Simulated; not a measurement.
The cost of calculations on K2H2

K2H2 has 4 atoms, and is taken here as neutral and with spin multiplicity 5, which need not be its ground state. A run at the CCSD(T)/def2-TZVPP level (94 basis functions) took 4.1 s, on 4 threads of an Arm Neoverse N1, building on an earlier run. Every run below took under ten seconds.

No bond of normal length joins K, K, H and H, which come within 4.95 Å. Single points, computed with an electronic-structure code. Settings: unrestricted; no search from other starts. Each run used 4 threads of an Arm Neoverse N1.

Method     Basis                      Energy (hartree)  Correlation energy (hartree)  Wall time  Notes
PBE-D4     def2-TZVP (78 functions)   −1200.39432       –                             1.9 s      started from an earlier run
B97M-V     def2-TZVP (78 functions)   −1200.51619       –                             9.5 s      started from an earlier run
r²SCAN-D4  def2-TZVP (78 functions)   −1200.74708       –                             4.3 s      started from an earlier run
HF         STO-3G (28 functions)      −1187.08942       –                             0.15 s
BHLYP-D4   def2-TZVP (78 functions)   −1200.85387       –                             2.1 s      started from an earlier run
ωB97M-V    def2-TZVP (78 functions)   −1200.74624       –                             8.5 s      started from an earlier run
ωB97X-V    def2-TZVP (78 functions)   −1200.64339       –                             7.5 s      started from an earlier run
MP2        def2-TZVP (78 functions)   −1199.62326       −0.32013                      0.60 s     10 frozen orbitals; started from an earlier run
RPA@PBE    def2-TZVP (78 functions)   −1199.83533       −0.54145                      2.1 s      10 frozen orbitals; started from an earlier run
CCSD(T)    def2-TZVPP (94 functions)  −1199.65153       −0.34837                      4.1 s      10 frozen orbitals; started from an earlier run

No ratio to PBE-D4/def2-TZVP is drawn for the higher levels, because of different settings or a start from an earlier run.

The CCSD(T)/def2-TZVPP run was launched with:
    dft run in.yaml --threads 4 --pin off --events-out ev --progress --plain --max-ram 3916MiB

Each time is the wall time of a single run on a host shared with other jobs, which makes it rough. The program was a development build of December 2026, and later builds may differ in speed. The results hold for the settings shown, and need not be converged.
